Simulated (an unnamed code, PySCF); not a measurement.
# C2H3Cl3Sn at 13 levels of theory: results, times and hardware

C2H3Cl3Sn (SMILES C=[CH][Sn]([Cl])([Cl])[Cl]) has 9 atoms, and is taken here as neutral and with spin multiplicity 1. A run at the CCSD(T)/def2-TZVPP level (280 basis functions) took 8.0 min in the unnamed code, on 4 threads of an Arm Neoverse V2.

Neighbour distances: Sn–Cl 2.31 Å, Sn–C 2.10 Å, C–C 1.32 Å, C–H 1.09 Å. Single points, run with the unnamed code. Settings: core potential. Each run used 4 threads of an Arm Neoverse V2.

| Method | Basis | Energy (hartree) | Correlation energy (hartree) | HOMO–LUMO gap (eV) | Dipole (D) | Wall time | Notes |
| --- | --- | --- | --- | --- | --- | --- | --- |
| BLYP-D4 | def2-TZVPP (280 functions) | −1673.02868 | – | 4.71 | – | 3.3 s |  |
| revPBE-D4 | def2-TZVPP (280 functions) | −1672.89956 | – | 4.86 | – | 2.6 s |  |
| B97M-V | def2-TZVPP (280 functions) | −1672.75805 | – | 5.49 | – | 11 s |  |
| r²SCAN-D4 | def2-TZVPP (280 functions) | −1673.05438 | – | 5.35 | 3.61 | 7.5 s | also forces |
| HSE06-D4 | def2-TZVPP (280 functions) | −1672.54308 | – | 6.28 | – | 5.5 s |  |
| PBE0-D4 | def2-TZVPP (280 functions) | −1672.57255 | – | 7.05 | – | 5.0 s |  |
| r²SCAN0-D4 | def2-TZVPP (280 functions) | −1673.00784 | – | 7.37 | – | 9.5 s |  |
| B2PLYP | def2-TZVPP (280 functions) | −1672.43853 | – | – | – | 8.5 s | 21 frozen orbitals |
| MP2 | def2-QZVPP (496 functions) | −1671.06237 | −1.49013 | – | – | 30 s | 21 frozen orbitals |
| RPA@PBE | def2-TZVPP (280 functions) | −1671.32933 | −1.87971 | – | – | 9.5 s | 21 frozen orbitals |
| CCSD(T) | def2-TZVPP (280 functions) | −1670.82900 | −1.30131 | – | – | 8.0 min | 21 frozen orbitals |

At the same numerical settings on the same kind of machine, B2PLYP/def2-TZVPP took about 2.6 times as long as BLYP-D4/def2-TZVPP, RPA@PBE/def2-TZVPP about 2.9 times and CCSD(T)/def2-TZVPP about 140 times. No ratio to BLYP-D4/def2-TZVPP is drawn for r²SCAN-D4/def2-TZVPP or MP2/def2-QZVPP, since the runs differ in settings.

Neighbour distances: Sn–Cl 2.31 Å, Sn–C 2.10 Å, C–C 1.32 Å, C–H 1.09 Å. Single points, computed with PySCF 2.14.0. Settings: density fitting; core potential. Each run used 2 threads of an Intel Xeon 6975P-C (Granite Rapids).

| Method | Basis | Energy (hartree) | Correlation energy (hartree) | HOMO–LUMO gap (eV) | Dipole (D) | Notes |
| --- | --- | --- | --- | --- | --- | --- |
| PBE-D4 | def2-TZVPP (280 functions) | −1672.44453 | – | 4.81 | 3.48 |  |
| r²SCAN-D4 | def2-TZVPP (280 functions) | −1673.05461 | – | 5.34 | 3.62 |  |
| ωB97M-V | def2-TZVPP (280 functions) | −1672.96021 | – | 11.24 | 3.51 |  |
| B2PLYP | def2-TZVPP (280 functions) | −1672.43845 | – | – | – | 21 frozen orbitals |
| MP2 | def2-TZVPP (280 functions) | −1670.72341 | −1.19590 | – | – | 21 frozen orbitals |
| CCSD(T) | def2-SVP (123 functions) | −1669.79567 | −0.84191 | – | – | 21 frozen orbitals |

The CCSD(T)/def2-TZVPP run was launched with `dft run in.yaml --threads 4 --pin off --events-out ev --progress --plain --max-ram 11315MiB`.

Times are wall-clock times, each measured once on a host shared with other jobs, which makes it rough. The times of the unnamed code are those of a development build of December 2026. Unless noted, its times include a search for a lower state from other starts. The results hold for the settings shown, and need not be converged.
